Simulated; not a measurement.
C6H4N2O2 at 3 levels of theory: results, times and hardware

C6H4N2O2 (SMILES O=Cc1cnc(C=O)cn1) has 14 atoms, and is taken here as neutral and with spin multiplicity 1. A run at the CCSD(T)/def2-SVP level (160 basis functions) took 3.3 min, on 2 threads of an Intel Xeon at 2.5 GHz (Skylake/Cascade Lake). Every run below took under five minutes.

Neighbour distances: C–O 1.21 Å, C–N 1.33 to 1.34 Å, C–C 1.41 to 1.50 Å, C–H 1.09 to 1.12 Å. Single points, run with an electronic-structure code. Each run used 2 threads of an Intel Xeon at 2.5 GHz (Skylake/Cascade Lake).

Method   Basis                       Energy (hartree)  Correlation energy (hartree)  Wall time  Notes
MP2      def2-TZVPP (366 functions)  −490.08007        −1.76263                      61 s       10 frozen orbitals
CCSD(T)  def2-SVP (160 functions)    −489.28601        −1.52913                      3.3 min    10 frozen orbitals

No cost ratio is given, since the runs differ in settings.

Another geometry was used too. Neighbour distances: C–O 1.20 Å, C–N 1.32 to 1.33 Å, C–C 1.40 to 1.48 Å, C–H 1.08 to 1.10 Å. Single point, run with an electronic-structure code. Settings: def2-SVP (160 functions); no search from other starts. r²SCAN-D4 took 6.0 s on 2 threads of an Intel Xeon at 2.5 GHz (Skylake/Cascade Lake). Result: energy −490.33395 hartree, HOMO–LUMO gap 2.23 eV.

The CCSD(T)/def2-SVP run was launched with:
    dft run input.yaml --threads 2 --pin off --max-ram 5220MiB --events-out events.jsonl --progress --plain --runs-dir runs

Times are wall-clock times, each measured once on a shared host, where other jobs can slow it. The program was a development build of December 2026, and later builds may differ in speed. Unless noted, its times include a search for a lower state from other starts. The results hold for the settings shown, and need not be converged.
